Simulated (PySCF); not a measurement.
BSiH3OBr2 at 9 levels of theory: results, times and hardware

BSiH3OBr2 has 8 atoms, and is taken here as neutral and with spin multiplicity 1. A run at the CCSD(T)/def2-TZVPP level (242 basis functions) needed 14 min in PySCF, on 2 threads of an Intel Xeon Platinum 8488C (Sapphire Rapids).

Neighbour distances: B–Br 1.91 to 1.93 Å, Si–O 1.67 Å, B–O 1.33 Å, Si–H 1.48 Å. Single points, computed with PySCF 2.14.0. Settings: def2-TZVPP (242 functions); density fitting. Each run used 2 threads of an Intel Xeon Platinum 8488C (Sapphire Rapids).

Method     Energy (hartree)  Correlation energy (hartree)  HOMO–LUMO gap (eV)  Dipole (D)  Wall time  Notes
PBE-D4     −5538.85160       –                             5.12                1.77        19 s
SVWN5      −5530.82566       –                             5.02                1.84        14 s
r²SCAN-D4  −5539.78831       –                             5.76                1.82        30 s
B3LYP-D4   −5539.99080       –                             6.90                1.85        14 s
PBE0-D4    −5539.06637       –                             7.35                1.86        14 s
ωB97M-V    −5539.55419       –                             11.61               1.87        63 s
B2PLYP     −5538.86628       –                             –                   –           15 s       35 frozen orbitals
MP2        −5536.05824       −0.77281                      –                   –           5.4 s      35 frozen orbitals
CCSD(T)    −5536.13975       −0.85432                      –                   –           14 min     35 frozen orbitals

At the same numerical settings on the same kind of machine, B2PLYP took about 0.79 times as long as PBE-D4, MP2 about 0.29 times and CCSD(T) about 44 times. A ratio under one can come from fewer iterations or a quieter host. MP2 gives 90 % of the correlation energy of CCSD(T).

The CCSD(T) run was launched with:
    python input.py

Times are wall-clock times, each measured once on a shared host, where other jobs can slow it. Results belong to these settings; their convergence is not shown here.
